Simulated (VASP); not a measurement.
# Timings for Na3LiF4: PBEsol and HSE06

The system is a periodic cell of composition Na3LiF4. A run at the HSE06 level (64 atoms, 1×1×1 k mesh) needed 4.0 min in VASP, on one NVIDIA H100 GPU and 1 MPI rank on an Intel Xeon Platinum 8481C (Sapphire Rapids).

Cell: 64 atoms, space group P1, edges of 9.017 Å, angles of 90°, 11.46 Å³ per atom. Single points with forces and stress, computed with VASP 6.6.1. Settings: plane waves to 520 eV with PAW (F, Li_sv, Na_pv); no spin polarisation.

| Method | k mesh | Gap (eV) | Largest force (eV/Å) | Wall time | Hardware | Notes |
| --- | --- | --- | --- | --- | --- | --- |
| PBEsol | 1×1×1 shifted | 7.03 | 0.016 | 35 min | 1 MPI rank, AMD EPYC 7R13 (Zen 3) | symmetry off |
| HSE06 | 1×1×1 | 8.79 | 0.033 | 4.0 min | 1 × NVIDIA H100 + 1 MPI rank, Intel Xeon Platinum 8481C (Sapphire Rapids) | PRECFOCK = Fast |

No ratio is drawn from the two times, since the runs differ in hardware and settings. The time of HSE06 includes a first step with PBE, which took 42 s.

Each step of the HSE06 run was launched with `mpirun -np 1 vasp_gam > vasp.out`.

Each time is the wall time of a single run on a host shared with other jobs, which makes it rough. Gaps are read on the k mesh, which can miss the band edges. Results belong to these settings; their convergence is not shown here.
